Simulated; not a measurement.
What PBE and r²SCAN cost for MgZr31O63

The system is a supercell of composition MgZr31O63 with a charge of +1 per cell. A run at the r²SCAN level (95 atoms, 1×1×1 k mesh) needed 61 s, on 8 threads of an Arm Neoverse V1. Every run below took under five minutes.

Cell: 95 atoms, edges of 10.379, 10.483 and 10.758 Å, angles of 90°, 99.7° and 90°, 12.15 Å³ per atom. Single points with forces, computed with an electronic-structure code. Settings: a 1×1×1 k mesh; spin-polarised; total moment held. Hardware for each run: 8 threads of an Arm Neoverse V1.

Method  Basis                         Gap (eV)  Largest force (eV/Å)  Net moment (μB)  Wall time  Notes
PBE     PAW (an earlier set), 420 eV  0.11      0.033                 1.00             14 s       started from an earlier run
r²SCAN  PAW (an earlier set), 500 eV  0.14      0.116                 1.00             61 s

No ratio is drawn from the two times, since the runs differ in settings.

The r²SCAN run was launched with:
    dft run input.yaml --threads 8 --pin off --max-ram 19783MiB --backend cpu --events-out ev --progress --plain --runs-dir out

Times are wall-clock times, each measured once on a shared host, where other jobs can slow it. The program was a development build of December 2026, and later builds may differ in speed. With spin, its times can include a search for a lower state. Gaps lie between the cell's highest filled and lowest empty level on the k mesh. Results belong to these settings; their convergence is not shown here.
